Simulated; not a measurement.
How long does r²SCAN take for C4H3F3N2?

C4H3F3N2 (SMILES FCc1c(F)n[nH]c1F) has 12 atoms, and is taken here as neutral and with spin multiplicity 1. A run at the r²SCAN-D4/def2-SVP level (141 basis functions) finished in 3.6 s, on 4 threads of an Arm Neoverse N1.

Neighbour distances include: C–F 1.32 to 1.38 Å, N–N 1.34 Å, C–N 1.31 to 1.34 Å, C–C 1.38 to 1.49 Å. Single points, computed with an electronic-structure code. Each one ran with 4 threads of an Arm Neoverse N1.

Method     Basis                     Energy (hartree)  Wall time  Notes
r²SCAN-D4  def2-SVP (141 functions)  −562.52311        3.6 s      no search from other starts
HF         STO-3G (48 functions)     −552.91544        0.30 s

No cost ratio is given, since the runs differ in settings.

The r²SCAN-D4/def2-SVP run was launched with:
    dft run input.yaml --threads 4 --pin off --max-ram 7830MiB --events-out events.jsonl --progress --plain --runs-dir runs

Times are wall-clock times, each measured once on a host shared with other jobs, which makes it rough. The program was a development build of December 2026, and later builds may differ in speed. Unless noted, its times include a search for a lower state from other starts. The results hold for the settings shown, and need not be converged.
